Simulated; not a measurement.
# C3H8BF: results and run times by method

C3H8BF (SMILES BCC(C)F) has 13 atoms, and is taken here as neutral and with spin multiplicity 1. A run at the CCSD(T)/def2-TZVPP level (267 basis functions) needed 3.4 min, on 4 threads of an Arm Neoverse V1. Every run below took under five minutes.

Neighbour distances include: C–F 1.40 Å, C–C 1.51 Å, B–C 1.55 Å, C–H 1.09 to 1.11 Å. Single points, run with an electronic-structure code. Each one ran with 4 threads of an Arm Neoverse V1.

| Method | Basis | Energy (hartree) | Correlation energy (hartree) | HOMO–LUMO gap (eV) | Dipole (D) | Wall time | Notes |
| --- | --- | --- | --- | --- | --- | --- | --- |
| LDA | def2-TZVPP (267 functions) | −241.83633 | – | 4.66 | – | 1.3 s |  |
| revPBE-D4 | def2-TZVPP (267 functions) | −243.84537 | – | 4.93 | – | 2.0 s |  |
| B97M-V | def2-TZVPP (267 functions) | −243.88036 | – | 5.64 | – | 10 s |  |
| r²SCAN-D4 | def2-TZVPP (267 functions) | −243.76694 | – | 5.61 | 1.21 | 4.8 s | also forces |
| HSE06-D4 | def2-TZVPP (267 functions) | −243.61200 | – | 6.64 | – | 3.0 s |  |
| LC-ωPBE | def2-TZVPP (267 functions) | −243.75615 | – | 12.56 | – | 2.7 s |  |
| PBE0-D4 | def2-TZVPP (267 functions) | −243.62628 | – | 7.44 | – | 2.7 s |  |
| PBE-QIDH | def2-TZVPP (267 functions) | −243.58900 | – | – | – | 6.0 s | 5 frozen orbitals |
| MP2 | def2-QZVPP (525 functions) | −243.41182 | −0.93496 | – | – | 27 s | 5 frozen orbitals |
| RPA@PBE | def2-TZVPP (267 functions) | −243.86576 | −1.45075 | – | – | 6.0 s | 5 frozen orbitals |
| CCSD(T) | def2-TZVPP (267 functions) | −243.41759 | −0.95194 | – | – | 3.4 min | 5 frozen orbitals |

With matching settings and hardware, PBE-QIDH/def2-TZVPP took about 4.6 times as long as LDA/def2-TZVPP, RPA@PBE/def2-TZVPP about 4.6 times and CCSD(T)/def2-TZVPP about 160 times. No ratio to LDA/def2-TZVPP is drawn for r²SCAN-D4/def2-TZVPP or MP2/def2-QZVPP, since the runs differ in settings.

The CCSD(T)/def2-TZVPP run was launched with `dft run in.yaml --threads 4 --pin off --events-out ev --progress --plain --max-ram 10444MiB`.

Each time is the wall time of a single run on a shared host, where other jobs can slow it. The times of the program are those of a development build of December 2026. Unless noted, its times include a search for a lower state from other starts. The results hold for the settings shown, and need not be converged.
